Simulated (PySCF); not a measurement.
C7H13B at 2 levels of theory: results, times and hardware

C7H13B (SMILES C=CC(=C)CB(C)C) has 21 atoms, and is taken here as neutral and with spin multiplicity 1. An NMR calculation at the PBE0/pcSseg-1 level (201 basis functions) took 31 s in PySCF, on 1 thread of an Arm Neoverse V1. Every run below took under a minute.

Neighbour distances: C–C 1.34 to 1.50 Å, B–C 1.57 to 1.59 Å, C–H 1.09 to 1.11 Å. NMR calculations, run with PySCF 2.14.0 (with in-house routines). Settings: pcSseg-1 (201 functions); density fitting. Each one ran with 1 thread of an Arm Neoverse V1.

Method     Mean C shielding (ppm)  Mean H shielding (ppm)  HOMO–LUMO gap (eV)  Wall time  Notes
CAM-B3LYP  92.7                    28.58                   8.20                39 s
PBE0       96.1                    28.47                   5.85                31 s       also field gradients

No cost ratio is given, since the runs differ in settings.

Times are wall-clock times, each measured once on a host shared with other jobs, which makes it rough. The results hold for the settings shown, and need not be converged.
